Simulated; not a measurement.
# How long does CCSD(T) take for C2H2Sn?

C2H2Sn (SMILES C#[C][SnH]) has 5 atoms, and is taken here as neutral and with spin multiplicity 1. A run at the CCSD(T)/def2-TZVPP level (140 basis functions) needed 55 s, on 1 thread of an Intel Xeon at 2.5 GHz (Skylake/Cascade Lake). Every run below took under a minute.

Neighbour distances: Sn–C 2.14 Å, C–C 1.22 Å, Sn–H 1.78 Å, C–H 1.08 Å. Single points, computed with an electronic-structure code. Settings: core potential. Each one ran with 1 thread of an Intel Xeon at 2.5 GHz (Skylake/Cascade Lake).
- PBE0 (def2-TZVPD, 148 functions; also forces): 9.6 s; energy −291.55197 hartree, HOMO–LUMO gap 3.74 eV, dipole 0.73 D
- CCSD(T) (def2-TZVPP, 140 functions; 6 frozen orbitals): 55 s; energy −290.83527 hartree, correlation energy −0.64164 hartree

No cost ratio is given, since the runs differ in settings.

Another geometry was used too. Neighbour distances: Sn–C 2.16 Å, C–C 1.21 Å, Sn–H 1.83 Å, C–H 1.06 Å. Single point, computed with an electronic-structure code. Settings: def2-SVP (64 functions); no search from other starts; core potential. r²SCAN-D4 took 2.5 s on 1 thread of an Intel Xeon at 2.5 GHz (Skylake/Cascade Lake). Result: energy −291.57772 hartree.

The CCSD(T)/def2-TZVPP run was launched with `dft run input.yaml --threads 1 --pin off --max-ram 2610MiB --events-out events.jsonl --progress --plain --runs-dir runs`.

Each time is the wall time of a single run on a host shared with other jobs, which makes it rough. The times of the program are those of a development build of December 2026. Unless noted, its times include a search for a lower state from other starts. Results belong to these settings; their convergence is not shown here.
